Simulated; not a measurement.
# The cost of calculations on C2H3Al2F

C2H3Al2F (SMILES [F][Al]1[CH]=[CH][AlH]1) has 8 atoms, and is taken here as neutral and with spin multiplicity 1. A run at the CCSD(T)/def2-SVP level (93 basis functions) needed 9.3 s, on 2 threads of an AMD EPYC (Zen 3).

Neighbour distances include: Al–Al 2.50 Å, Al–F 1.68 Å, Al–C 1.97 to 1.98 Å, C–C 1.36 Å. Single points, computed with an electronic-structure code. Each one ran with 2 threads of an AMD EPYC (Zen 3).

| Method | Basis | Energy (hartree) | Correlation energy (hartree) | Wall time | Notes |
| --- | --- | --- | --- | --- | --- |
| MP2 | def2-TZVPP (219 functions) | −661.57951 | −0.70397 | 12 s | 13 frozen orbitals |
| CCSD(T) | def2-SVP (93 functions) | −661.10070 | −0.61064 | 9.3 s | 13 frozen orbitals |

No ratio is drawn from the two times, since the runs differ in settings.

Another geometry was used too. Neighbour distances include: Al–Al 2.49 Å, Al–F 1.66 Å, Al–C 2.02 to 2.05 Å, C–C 1.35 Å. Single point, computed with an electronic-structure code. Settings: def2-SVP (93 functions); no search from other starts. r²SCAN-D4 took 4.5 s on 2 threads of an AMD EPYC (Zen 3). Result: energy −662.30286 hartree.

The CCSD(T)/def2-SVP run was launched with `dft run input.yaml --threads 2 --pin off --max-ram 4350MiB --events-out events.jsonl --progress --plain --runs-dir runs`.

Times are wall-clock times, each measured once on a host shared with other jobs, which makes it rough. The times of the program are those of a development build of December 2026. Unless noted, its times include a search for a lower state from other starts. The results hold for the settings shown, and need not be converged.
